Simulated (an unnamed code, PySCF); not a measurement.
# C2H6OSi2: results and run times by method

C2H6OSi2 (SMILES O[SiH2]C#C[SiH3]) has 11 atoms, and is taken here as neutral and with spin multiplicity 1. A run at the CCSD(T)/def2-TZVPP level (261 basis functions) needed 2.5 min in the unnamed code, on 4 threads of an Arm Neoverse V1.

Neighbour distances include: Si–O 1.64 Å, Si–C 1.83 Å, C–C 1.21 Å, Si–H 1.48 Å. Single points, computed with the unnamed code. Each run used 4 threads of an Arm Neoverse V1.

| Method | Basis | Energy (hartree) | Correlation energy (hartree) | HOMO–LUMO gap (eV) | Dipole (D) | Wall time | Notes |
| --- | --- | --- | --- | --- | --- | --- | --- |
| LDA | def2-TZVPP (261 functions) | −730.48786 | – | 4.98 | – | 1.3 s |  |
| revPBE-D4 | def2-TZVPP (261 functions) | −733.95852 | – | 5.13 | – | 2.0 s |  |
| B97M-V | def2-TZVPP (261 functions) | −733.93919 | – | 5.54 | – | 8.5 s |  |
| r²SCAN-D4 | def2-TZVPP (261 functions) | −733.96986 | – | 5.56 | 1.35 | 4.8 s | also forces |
| CAM-B3LYP-D4 | def2-TZVPP (261 functions) | −734.06003 | – | 9.58 | – | 3.7 s |  |
| HSE06-D4 | def2-TZVPP (261 functions) | −733.66332 | – | 6.40 | – | 3.5 s |  |
| PBE0-D4 | def2-TZVPP (261 functions) | −733.68503 | – | 7.17 | – | 3.2 s |  |
| PBE-QIDH | def2-TZVPP (261 functions) | −733.48942 | – | – | – | 6.0 s | 13 frozen orbitals |
| MP2 | def2-QZVPP (491 functions) | −732.92166 | −0.83978 | – | – | 23 s | 13 frozen orbitals |
| RPA@PBE | def2-TZVPP (261 functions) | −733.31279 | −1.32060 | – | – | 5.5 s | 13 frozen orbitals |
| CCSD(T) | def2-TZVPP (261 functions) | −732.91685 | −0.86010 | – | – | 2.5 min | 13 frozen orbitals |

On like hardware and at like settings, PBE-QIDH/def2-TZVPP took about 4.6 times as long as LDA/def2-TZVPP, RPA@PBE/def2-TZVPP about 4.2 times and CCSD(T)/def2-TZVPP about 110 times. No ratio to LDA/def2-TZVPP is drawn for r²SCAN-D4/def2-TZVPP or MP2/def2-QZVPP, since the runs differ in settings.

Another geometry was used too. Neighbour distances include: Si–O 1.66 Å, Si–C 1.84 Å, C–C 1.23 Å, Si–H 1.48 to 1.49 Å. NMR calculations, run with PySCF 2.14.0 (with in-house routines). Settings: pcSseg-2 (278 functions); density fitting. Each one ran with 1 thread of an Arm Neoverse V1.

| Method | Mean C shielding (ppm) | Mean H shielding (ppm) | HOMO–LUMO gap (eV) |
| --- | --- | --- | --- |
| PBE | 61.6 | 27.19 | 5.02 |
| B3LYP | 60.8 | 27.54 | 6.67 |

The CCSD(T)/def2-TZVPP run was launched with `dft run in.yaml --threads 4 --pin off --events-out ev --progress --plain --max-ram 10444MiB`.

Times are wall-clock times, each measured once on a shared host, where other jobs can slow it. The times of the unnamed code are those of a development build of December 2026. Unless noted, its times include a search for a lower state from other starts. The results hold for the settings shown, and need not be converged.
